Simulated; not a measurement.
ZnAlNH3Cl at 11 levels of theory: results, times and hardware

ZnAlNH3Cl (SMILES [NH2][Zn][AlH][Cl]) has 7 atoms, and is taken here as neutral and with spin multiplicity 1. A run at the CCSD(T)/def2-TZVPP level (221 basis functions) needed 1.9 min, on 2 threads of an Arm Neoverse V2.

Neighbour distances include: Zn–Al 2.45 Å, Zn–N 1.82 Å, Al–Cl 2.12 Å, Al–H 1.59 Å. Single points, computed with an electronic-structure code. Each one ran with 2 threads of an Arm Neoverse V2.

Method      Basis                       Energy (hartree)  Correlation energy (hartree)  HOMO–LUMO gap (eV)  Dipole (D)  Wall time  Notes
BLYP-D4     def2-TZVPP (221 functions)  −2538.78617       –                             2.72                –           2.5 s
revPBE-D4   def2-TZVPP (221 functions)  −2538.44438       –                             2.74                –           2.6 s
B97M-V      def2-TZVPP (221 functions)  −2538.16496       –                             3.04                –           12 s
r²SCAN-D4   def2-TZVPP (221 functions)  −2538.60563       –                             3.12                2.03        7.0 s      also forces
HSE06-D4    def2-TZVPP (221 functions)  −2538.11172       –                             3.87                –           5.0 s
PBE0-D4     def2-TZVPP (221 functions)  −2538.13028       –                             4.64                –           4.1 s
r²SCANh-D4  def2-TZVPP (221 functions)  −2538.58278       –                             3.83                –           8.0 s
PBE-QIDH    def2-TZVPP (221 functions)  −2537.69954       –                             –                   –           7.0 s      20 frozen orbitals
MP2         def2-SVPD (129 functions)   −2535.71125       −0.70555                      –                   –           3.6 s      20 frozen orbitals; also forces
RPA@PBE     def2-TZVPP (221 functions)  −2536.90436       −1.44099                      –                   –           6.0 s      20 frozen orbitals
CCSD(T)     def2-TZVPP (221 functions)  −2536.54904       −1.01002                      –                   –           1.9 min    20 frozen orbitals

With matching settings and hardware, PBE-QIDH/def2-TZVPP took about 2.9 times as long as BLYP-D4/def2-TZVPP, RPA@PBE/def2-TZVPP about 2.5 times and CCSD(T)/def2-TZVPP about 47 times. No ratio to BLYP-D4/def2-TZVPP is drawn for r²SCAN-D4/def2-TZVPP or MP2/def2-SVPD, since the runs differ in settings.

The CCSD(T)/def2-TZVPP run was launched with:
    dft run in.yaml --threads 2 --pin off --events-out ev --progress --plain --max-ram 4352MiB

Each time is the wall time of a single run on a shared host, where other jobs can slow it. The program was a development build of December 2026, and later builds may differ in speed. Unless noted, its times include a search for a lower state from other starts. The results hold for the settings shown, and need not be converged.
